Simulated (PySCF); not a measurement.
# What WP04 and B3LYP cost for C5H14BClSi

C5H14BClSi (SMILES CBC(C)(CC)[SiH2]Cl) has 22 atoms, and is taken here as neutral and with spin multiplicity 1. A run at the B3LYP/def2-SVP level (190 basis functions) needed 42 s in PySCF, on 1 thread of an Intel Xeon at 2.5 GHz. Every run below took under five minutes.

Neighbour distances include: Si–Cl 2.02 Å, Si–C 1.93 Å, C–C 1.53 to 1.54 Å, B–C 1.57 to 1.58 Å. NMR calculation, run with PySCF 2.14.0 (with in-house routines). Settings: 6-31G* (148 functions); density fitting. WP04 took 66 s on 1 thread of an Intel Xeon at 2.5 GHz. Result: mean C shielding 163.5 ppm, mean H shielding 30.53 ppm, HOMO–LUMO gap 6.20 eV.

The geometry is the same as above. Single point, run with PySCF 2.14.0 (with in-house routines). Settings: def2-SVP (190 functions); density fitting. B3LYP took 42 s on 1 thread of an Intel Xeon at 2.5 GHz. Result: energy −973.18609 hartree, HOMO–LUMO gap 6.30 eV, dipole 1.81 D.

Each time is the wall time of a single run on a host shared with other jobs, which makes it rough. The results hold for the settings shown, and need not be converged.
